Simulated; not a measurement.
# CH5BS at 3 levels of theory: results, times and hardware

CH5BS has 8 atoms, and is taken here as neutral and with spin multiplicity 3, which need not be its ground state. A run at the PBE0-D4/def2-TZVP level (129 basis functions) needed 1.9 s, on 4 threads of an Arm Neoverse V1. Every run below took under ten seconds.

Neighbour distances: C–S 1.81 Å, B–S 1.75 Å, C–H 1.09 Å, B–H 1.19 Å. Single points, computed with an electronic-structure code. Settings: def2-TZVP (129 functions); unrestricted; no search from other starts. Hardware for each run: 4 threads of an Arm Neoverse V1.

| Method | Energy (hartree) | Wall time | Notes |
| --- | --- | --- | --- |
| PBE-D4 | −463.76275 | 1.7 s | started from an earlier run |
| r²SCAN-D4 | −463.96752 | 3.1 s | started from an earlier run |
| PBE0-D4 | −463.81171 | 1.9 s |  |

No ratio to PBE-D4 is drawn for r²SCAN-D4 or PBE0-D4, because of different settings or a start from an earlier run.

The PBE0-D4 run was launched with `dft run in.yaml --threads 4 --pin off --events-out ev --progress --plain --max-ram 3916MiB`.

Times are wall-clock times, each measured once on a shared host, where other jobs can slow it. The program was a development build of December 2026, and later builds may differ in speed. Results belong to these settings; their convergence is not shown here.
